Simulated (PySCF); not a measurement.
What OLYP and mPW1PW91 cost for C6H8GeSe

C6H8GeSe (SMILES [GeH3][c]1ccccc1[SeH]) has 16 atoms, and is taken here as neutral and with spin multiplicity 1. An NMR calculation at the mPW1PW91/pcSseg-1 level (224 basis functions) finished in 2.7 min in PySCF, on 1 thread of an Intel Xeon at 2.5 GHz. Every run below took under five minutes.

Neighbour distances include: C–Se 1.91 Å, Ge–C 1.95 Å, C–C 1.38 to 1.39 Å, Se–H 1.45 Å. NMR calculations, computed with PySCF 2.14.0 (with in-house routines). Settings: pcSseg-1 (224 functions); density fitting. Each one ran with 1 thread of an Intel Xeon at 2.5 GHz.

Method    Mean C shielding (ppm)  Mean H shielding (ppm)  HOMO–LUMO gap (eV)  Wall time  Notes
OLYP      51.4                    26.04                   3.93                2.0 min    continuum solvent, cyclohexane
mPW1PW91  46.9                    25.77                   5.78                2.7 min    continuum solvent, dichloromethane

No cost ratio is given, since the runs differ in settings. A busy host probably lengthened the run of mPW1PW91.

Times are wall-clock times, each measured once on a host shared with other jobs, which makes it rough. The results hold for the settings shown, and need not be converged.
